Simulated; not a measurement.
# The cost of calculations on C4H3CoO4Si

C4H3CoO4Si has 13 atoms, and is taken here as neutral and with spin multiplicity 3, which need not be its ground state. A run at the PBE0-D4/def2-TZVP level (348 basis functions) finished in 9.5 s, on 4 threads of an AMD EPYC 9R45 (Zen 5), building on an earlier run.

Neighbour distances: Co–Si 2.39 Å, Co–C 1.78 to 2.04 Å, C–O 1.16 Å, Si–H 1.51 Å. Single points, run with an electronic-structure code. Settings: unrestricted; no search from other starts. Each run used 4 threads of an AMD EPYC 9R45 (Zen 5).

| Method | Basis | Energy (hartree) | Wall time | Notes |
| --- | --- | --- | --- | --- |
| PBE-D4 | def2-TZVP (348 functions) | −2126.80225 | 3.8 s | started from an earlier run |
| B97M-V | def2-TZVP (348 functions) | −2127.16359 | 12 s | started from an earlier run |
| r²SCAN-D4 | def2-TZVP (348 functions) | −2127.37998 | 8.0 s | started from an earlier run |
| HF | STO-3G (70 functions) | −2098.45394 | 2.2 s |  |
| BHLYP-D4 | def2-TZVP (348 functions) | −2127.26395 | 12 s | started from an earlier run |
| PBE0-D4 | def2-TZVP (348 functions) | −2126.74829 | 9.5 s | started from an earlier run |

No ratio to PBE-D4/def2-TZVP is drawn for the higher levels, because of a start from an earlier run. ⟨S²⟩ of the unrestricted determinant reaches 3.68, against 2.00 for a pure spin state.

The PBE0-D4/def2-TZVP run was launched with `dft run in.yaml --threads 4 --pin off --events-out ev --progress --plain --max-ram 4787MiB`.

Each time is the wall time of a single run on a shared host, where other jobs can slow it. The program was a development build of December 2026, and later builds may differ in speed. The results hold for the settings shown, and need not be converged.
